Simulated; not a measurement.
# What HF and r²SCAN cost for CH5AlSb

CH5AlSb has 8 atoms, and is taken here as neutral and with spin multiplicity 2. A run at the r²SCAN-D4/def2-SVP level (83 basis functions) needed 2.2 s, on 2 threads of an Arm Neoverse V2. Every run below took under ten seconds.

Neighbour distances: Al–C 2.00 Å, Sb–H 1.72 Å, C–H 1.10 Å. No bond of normal length joins CH3Al and SbH2, which come within 2.94 Å. Single points, run with an electronic-structure code. Settings: unrestricted. Hardware for each run: 2 threads of an Arm Neoverse V2.

| Method | Basis | Energy (hartree) | Wall time | Notes |
| --- | --- | --- | --- | --- |
| r²SCAN-D4 | def2-SVP (83 functions) | −523.63912 | 2.2 s | no search from other starts; core potential |
| HF | STO-3G (46 functions) | −6530.59803 | 0.74 s |  |

No ratio is drawn from the two times, since the runs differ in settings.

The r²SCAN-D4/def2-SVP run was launched with `dft run input.yaml --threads 2 --pin off --max-ram 4350MiB --events-out events.jsonl --progress --plain --runs-dir runs`.

Each time is the wall time of a single run on a shared host, where other jobs can slow it. The program was a development build of December 2026, and later builds may differ in speed. Unless noted, its times include a search for a lower state from other starts. The results hold for the settings shown, and need not be converged.
